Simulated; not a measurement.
# The cost of calculations on C4H5F2Ga

C4H5F2Ga (SMILES FC=C1C[CH]1[GaH][F]) has 12 atoms, and is taken here as neutral and with spin multiplicity 1. A run at the CCSD(T)/def2-SVP level (141 basis functions) took 32 s, on 4 threads of an Arm Neoverse V2. Every run below took under a minute.

Neighbour distances include: Ga–F 1.76 Å, Ga–C 1.94 Å, C–F 1.35 Å, C–C 1.32 to 1.54 Å. Single points, computed with an electronic-structure code. Hardware for each run: 4 threads of an Arm Neoverse V2.
- MP2 (def2-TZVPP, 304 functions; 15 frozen orbitals): 6.9 s; energy −2277.97996 hartree, correlation energy −1.36621 hartree
- CCSD(T) (def2-SVP, 141 functions; 15 frozen orbitals): 32 s; energy −2277.11889 hartree, correlation energy −1.17460 hartree

No ratio is drawn from the two times, since the runs differ in settings.

Another geometry was used too. Neighbour distances include: Ga–F 1.75 Å, Ga–C 2.03 Å, C–F 1.40 Å, C–C 1.31 to 1.52 Å. Single point, computed with an electronic-structure code. Settings: def2-SVP (141 functions); no search from other starts. r²SCAN-D4 took 2.1 s on 4 threads of an Arm Neoverse V2. Result: energy −2279.22901 hartree.

The CCSD(T)/def2-SVP run was launched with `dft run input.yaml --threads 4 --pin off --max-ram 7830MiB --events-out events.jsonl --progress --plain --runs-dir runs`.

Each time is the wall time of a single run on a shared host, where other jobs can slow it. The program was a development build of December 2026, and later builds may differ in speed. Unless noted, its times include a search for a lower state from other starts. Results belong to these settings; their convergence is not shown here.
